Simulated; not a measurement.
How long does r²SCAN take for MgSnH2O2Cl2?

MgSnH2O2Cl2 has 8 atoms, and is taken here as neutral and with spin multiplicity 1. A run at the r²SCAN-D4/def2-SVP level (118 basis functions) took 1.9 s, on 2 threads of an Intel Xeon Platinum 8581C (Emerald Rapids).

Neighbour distances include: Sn–Cl 2.58 Å, Mg–Sn 2.82 Å, Sn–O 1.98 Å, Mg–Cl 2.37 Å. Single points, computed with an electronic-structure code. Each run used 2 threads of an Intel Xeon Platinum 8581C (Emerald Rapids).

Method     Basis                     Energy (hartree)  Wall time  Notes
r²SCAN-D4  def2-SVP (118 functions)  −1486.11688       1.9 s      no search from other starts; core potential
HF         STO-3G (66 functions)     −7218.67198       0.71 s

No ratio is drawn from the two times, since the runs differ in settings.

The r²SCAN-D4/def2-SVP run was launched with:
    dft run input.yaml --threads 2 --pin off --max-ram 4350MiB --events-out events.jsonl --progress --plain --runs-dir runs

Each time is the wall time of a single run on a host shared with other jobs, which makes it rough. The program was a development build of December 2026, and later builds may differ in speed. Unless noted, its times include a search for a lower state from other starts. Results belong to these settings; their convergence is not shown here.
